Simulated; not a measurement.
# C4H11GeN: results and run times by method

C4H11GeN (SMILES [CH3][GeH]([NH2])[CH]1CC1) has 17 atoms, and is taken here as neutral and with spin multiplicity 3, which need not be its ground state. A run at the PBE0/def2-SVPD level (226 basis functions) took 11 s, on 4 threads of an Arm Neoverse V2. Every run below took under a minute.

Neighbour distances include: Ge–N 1.86 Å, Ge–C 1.96 Å, C–C 1.50 to 1.52 Å, Ge–H 1.55 Å. Single point, run with an electronic-structure code. Settings: def2-SVPD (226 functions); unrestricted. PBE0 took 11 s on 4 threads of an Arm Neoverse V2. Result: energy −2289.66255 hartree.

Another geometry was used too. Neighbour distances include: Ge–N 1.83 Å, Ge–C 1.97 to 1.98 Å, C–C 1.49 to 1.50 Å, Ge–H 1.51 Å. Single point, run with an electronic-structure code. Settings: def2-SVP (157 functions); unrestricted; no search from other starts. r²SCAN-D4 took 4.8 s on 4 threads of an Arm Neoverse V2. Result: energy −2290.01323 hartree.

The PBE0/def2-SVPD run was launched with `dft run input.yaml --threads 4 --pin off --max-ram 7830MiB --events-out events.jsonl --progress --plain --runs-dir runs`.

Each time is the wall time of a single run on a host shared with other jobs, which makes it rough. The times of the program are those of a development build of December 2026. Unless noted, its times include a search for a lower state from other starts. The results hold for the settings shown, and need not be converged.
